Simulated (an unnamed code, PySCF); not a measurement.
C3H6F2O3S: results and run times by method

C3H6F2O3S (SMILES CS(=O)(=O)OCC(F)F) has 15 atoms, and is taken here as neutral and with spin multiplicity 1. A run at the CCSD(T)/def2-SVP level (160 basis functions) needed 92 s in the unnamed code, on 4 threads of an Arm Neoverse V1.

Neighbour distances include: S–O 1.43 to 1.63 Å, C–S 1.79 Å, C–F 1.35 Å, C–O 1.41 Å. NMR calculations, computed with PySCF 2.14.0 (with in-house routines). Settings: density fitting. Each run used 1 thread of an Arm Neoverse V1.

Method   Basis                     Mean C shielding (ppm)  Mean H shielding (ppm)  HOMO–LUMO gap (eV)  Notes
LDA      MINI (55 functions)       155.7                   26.24                   5.65                continuum solvent, acetone; also field gradients
PBE0     pcSseg-1 (190 functions)  109.8                   27.58                   9.64                also field gradients
ωB97X-D  pcSseg-0 (97 functions)   112.5                   28.76                   12.96

No ratio to LDA/MINI is drawn for PBE0/pcSseg-1 or ωB97X-D/pcSseg-0, since the runs differ in settings.

Another geometry was used too. Neighbour distances include: S–O 1.45 to 1.64 Å, C–S 1.76 Å, C–F 1.35 Å, C–O 1.42 Å. Single points, computed with the unnamed code. Hardware for each run: 4 threads of an Arm Neoverse V1.

Method   Basis                       Energy (hartree)  Correlation energy (hartree)  Wall time  Notes
MP2      def2-TZVPP (374 functions)  −940.20707        −1.89953                      14 s       13 frozen orbitals
CCSD(T)  def2-SVP (160 functions)    −939.00538        −1.56209                      92 s       13 frozen orbitals

No cost ratio is given, since the runs differ in settings.

Another geometry was used too. Neighbour distances include: S–O 1.43 to 1.64 Å, C–S 1.79 Å, C–F 1.35 to 1.36 Å, C–O 1.40 Å. Single point, run with the unnamed code. Settings: def2-SVP (160 functions); no search from other starts. r²SCAN-D4 took 2.6 s on 4 threads of an Arm Neoverse V1. Result: energy −940.57991 hartree.

The CCSD(T)/def2-SVP run was launched with:
    dft run input.yaml --threads 4 --pin off --max-ram 7830MiB --events-out events.jsonl --progress --plain --runs-dir runs

Times are wall-clock times, each measured once on a host shared with other jobs, which makes it rough. The times of the unnamed code are those of a development build of December 2026. Unless noted, its times include a search for a lower state from other starts. Results belong to these settings; their convergence is not shown here.
